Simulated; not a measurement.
# C2H4AlO at 2 levels of theory: results, times and hardware

C2H4AlO (SMILES [CH2][C]1=[O+][AlH2-]1) has 8 atoms, and is taken here as neutral and with spin multiplicity 2. A run at the r²SCAN-D4/def2-SVP level (80 basis functions) took 3.6 s, on 2 threads of an Intel Xeon at 2.5 GHz (Skylake/Cascade Lake). Every run below took under ten seconds.

Neighbour distances include: Al–O 1.76 Å, Al–C 2.09 Å, C–O 1.32 Å, C–C 1.31 Å. Single points, computed with an electronic-structure code. Settings: unrestricted. Each run used 2 threads of an Intel Xeon at 2.5 GHz (Skylake/Cascade Lake).

| Method | Basis | Energy (hartree) | Wall time | Notes |
| --- | --- | --- | --- | --- |
| r²SCAN-D4 | def2-SVP (80 functions) | −395.89332 | 3.6 s | no search from other starts |
| HF | STO-3G (28 functions) | −389.92522 | 0.43 s |  |

No ratio is drawn from the two times, since the runs differ in settings. ⟨S²⟩ of the unrestricted determinant reaches 0.99, against 0.75 for a pure spin state.

The r²SCAN-D4/def2-SVP run was launched with `dft run input.yaml --threads 2 --pin off --max-ram 4350MiB --events-out events.jsonl --progress --plain --runs-dir runs`.

Times are wall-clock times, each measured once on a host shared with other jobs, which makes it rough. The times of the program are those of a development build of December 2026. Unless noted, its times include a search for a lower state from other starts. The results hold for the settings shown, and need not be converged.
